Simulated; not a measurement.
# Si9H14O at 10 levels of theory: results, times and hardware

Si9H14O has 24 atoms, and is taken here as neutral and with spin multiplicity 1. A run at the CCSD(T)/def2-TZVPP level finished in 1.8 min, on one NVIDIA H100 GPU and 4 threads of an AMD EPYC 7R13 (Zen 3).

Neighbour distances: Si–Si 2.33 to 2.36 Å, Si–O 1.83 Å, Si–H 1.50 Å, O–H 0.97 Å. No bond of normal length joins Si9H13O and H, which come within 1.23 Å. The geometry comes from a search for a transition state. Single points, run with an electronic-structure code. Settings: def2-TZVPP. Each one ran with one NVIDIA H100 GPU and 4 threads of an AMD EPYC 7R13 (Zen 3).

| Method | Energy (hartree) | Dipole (D) | Wall time | Notes |
| --- | --- | --- | --- | --- |
| LDA | −2678.21899 | 2.94 | 3.0 s | also forces |
| PBE-D4 | −2687.84725 | 3.00 | 4.2 s | also forces |
| B97M-V | −2688.55161 | 3.27 | 4.9 s | also forces |
| r²SCAN-D4 | −2688.96767 | 3.11 | 3.5 s | also forces |
| B3LYP-D4 | −2689.45748 | 3.06 | 4.4 s | also forces |
| PBE0-D4 | −2688.09618 | 3.09 | 4.0 s | also forces |
| ωB97M-V | −2688.97143 | 3.18 | 7.2 s | also forces |
| PBE-QIDH | −2687.26387 | – | 6.5 s |  |
| MP2 | −2684.85120 | – | 3.1 s |  |
| CCSD(T) | −2685.05453 | – | 1.8 min |  |

No ratio to PBE-D4 is drawn for the higher levels, because of different settings or a GPU on a shared host.

Each time is the wall time of a single run on a shared host, where other jobs can slow it. Other jobs may have used the GPU too. The program was a development build of December 2026, and later builds may differ in speed. Unless noted, its times include a search for a lower state from other starts. Results belong to these settings; their convergence is not shown here.
